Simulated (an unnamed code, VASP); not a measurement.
What PBE cost for MoTe2

The system is a slab of composition MoTe2.

Cell: 3 atoms, edges of 3.561, 3.561 and 31.534 Å, angles of 90°, 90° and 120°. Single points with forces and stress, computed with the unnamed code. Settings: no spin polarisation.

Method  Basis        k mesh   Gap (eV)  Largest force (eV/Å)  Wall time  Hardware                                            Notes
PBE     PAW, 420 eV  6×6×1    1.04      0.230                 3.1 s      4 threads, Arm Neoverse N1
r²SCAN  PAW, 500 eV  12×12×1  1.12      0.000                 15 s       4 threads, Arm Neoverse V1                          also bands on a path and fields on a grid
HF      PAW, 420 eV  6×6×1    5.04      0.468                 2.6 min    4 threads, Arm Neoverse V1                          also bands on a path
HSE06   PAW, 420 eV  6×6×1    1.45      0.284                 98 s       4 threads, Arm Neoverse V1                          also bands on a path
HSE06   PAW, 420 eV  6×6×1    1.45      0.284                 40 s       1 × NVIDIA H100 + 2 threads, AMD EPYC 7R13 (Zen 3)  also bands on a path and fields on a grid
PBE0    PAW, 420 eV  6×6×1    2.10      0.280                 1.7 min    4 threads, Arm Neoverse V1                          also bands on a path

With matching settings and hardware, PBE0 took about 0.64 times as long as HF. A ratio under one can come from fewer iterations or a quieter host. No ratio to HF is drawn for HSE06 (GPU), since the runs differ in hardware and settings. From PBE to HSE06 (CPU) the gap goes from 1.04 to 1.45 eV.

Another structure of this composition: 3 atoms, edges of 3.518, 3.518 and 20.249 Å, angles of 90°, 90° and 120°. Single points, computed with VASP 6.6.1. Settings: a 6×6×1 k mesh; no spin polarisation.

Method    Basis                          Gap (eV)  Largest force (eV/Å)  Hardware                      Notes
PBE       PAW (Mo_sv, Te), 400 eV        1.16      0.017                 1 MPI rank, AMD EPYC (Zen 5)  also forces and stress
G₀W₀@PBE  PAW (Mo_sv_GW, Te_GW), 500 eV  1.68      –                     1 MPI rank, Intel Xeon        73 bands; screening to 60 eV; PRECFOCK = Fast

The 1.68 eV of G₀W₀@PBE is a quasiparticle gap; its starting point has 1.16 eV.

Starting cell: 3 atoms, edges of 3.561, 3.561 and 31.534 Å, angles of 90°, 90° and 120°. Relaxation of the atoms and part of the cell, computed with the unnamed code. Further output: fields on a grid. Settings: plane waves to 420 eV with PAW; a 6×6×1 k mesh; no spin polarisation. HSE06 took 7.0 min on 4 threads of an Arm Neoverse V1. Result: gap 1.57 eV.

Another structure of this composition, at the start: 3 atoms, edges of 3.555, 3.555 and 27.231 Å, angles of 90°, 90° and 120°. Relaxations of the atoms and part of the cell, run with the unnamed code. Settings: a 12×12×1 k mesh; no spin polarisation. Each run used 2 threads of an Intel Xeon at 2.3 GHz.

Method      Basis                         Gap (eV)  Wall time
PBE-D3(BJ)  PAW (an earlier set), 420 eV  1.19      70 s
r²SCAN      PAW (an earlier set), 500 eV  1.12      2.7 min

No cost ratio is given, since the runs differ in settings.

Each step of the G₀W₀@PBE run was launched with:
    mpirun -np 1 vasp_std > vasp.out

Times are wall-clock times, each measured once on a shared host, where other jobs can slow it. Other jobs may have used the GPU too. The times of the unnamed code are those of a development build of December 2026. Gaps lie between the cell's highest filled and lowest empty level on the k mesh. Results belong to these settings; their convergence is not shown here.
